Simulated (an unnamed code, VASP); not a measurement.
# What PBE and r²SCAN cost for CuAlS2

The system is a crystal of composition CuAlS2. A run at the r²SCAN+U level (8 atoms, 7×7×7 k mesh) took 44 min in VASP, with 1 MPI rank on an AMD EPYC 7R13 (Zen 3).

Starting cell: 8 atoms, space group I-42d, edges of 6.436 Å, angles of 131.5°, 131.5° and 71°, 18.30 Å³ per atom. Relaxation of cell and atoms, run with the unnamed code. Settings: plane waves to 420 eV with PAW; an 8×8×8 k mesh; no spin polarisation. PBE result: relaxed volume 18.76 Å³/atom, gap 1.64 eV.

Another cell: 8 atoms, space group I-42d, edges of 6.535 Å, angles of 131.1°, 131.1° and 71.7°, 19.39 Å³ per atom. Single point with forces, stress and fields on a grid, computed with VASP 6.6.1. Settings: plane waves to 660 eV with PAW (Al, Cu, S); a 7×7×7 k mesh; no spin polarisation. r²SCAN+U (U = 2.88 eV on Cu) took 44 min with 1 MPI rank on an AMD EPYC 7R13 (Zen 3). Result: gap 2.51 eV, pressure −3.4 GPa, largest force 0.330 eV/Å.

The time of r²SCAN+U includes a first step with PBE, which took 8.5 min. A busy host probably lengthened the run of r²SCAN+U.

Each step of the r²SCAN+U run was launched with `mpirun -np 1 vasp_std > vasp.out`.

Times are wall-clock times, each measured once on a shared host, where other jobs can slow it. Gaps are read on the k mesh, which can miss the band edges. Results belong to these settings; their convergence is not shown here.
